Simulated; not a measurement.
# How long does HSE06 take for BaIn31O48?

The system is a supercell of composition BaIn31O48. A relaxation of the atoms at the HSE06 level (80 atoms, 1×1×1 shifted k mesh) took 2.6 min, on one NVIDIA GB200 GPU and 8 threads of an Arm Neoverse V2.

Starting cell: 80 atoms, edges of 10.161 Å, angles of 90°, 13.12 Å³ per atom. Relaxation of the atoms, run with an electronic-structure code. Further output: populations and analysis of states. Settings: plane waves to 420 eV with PAW; a 1×1×1 shifted k mesh; spin-polarised; symmetry off. HSE06 took 2.6 min on one NVIDIA GB200 GPU and 8 threads of an Arm Neoverse V2. Result: gap 1.54 eV, net moment 1.00 μB.

Starting cell: 80 atoms, edges of 10.161 Å, angles of 90°, 13.12 Å³ per atom. Its atoms' positions may differ from those above. Relaxation of the atoms, run with an electronic-structure code. Further output: populations. Settings: plane waves to 420 eV with PAW; a 1×1×1 shifted k mesh; spin-polarised; symmetry off. PBEsol took 7.0 s on one NVIDIA GB200 GPU and 8 threads of an Arm Neoverse V2. Result: gap 0.11 eV, net moment 1.00 μB.

The HSE06 run was launched with `dft run in.yaml --threads 8 --pin off --max-ram 118750MiB --runs-dir r --events-out ev --progress --plain --backend cuda --devices 0, --max-vram 170GiB`.

Each time is the wall time of a single run on a shared host, where other jobs can slow it. Other jobs may have used the GPU too. The times of the program are those of a development build of December 2026. With spin, its times can include a search for a lower state. Gaps lie between the cell's highest filled and lowest empty level on the k mesh. The results hold for the settings shown, and need not be converged.
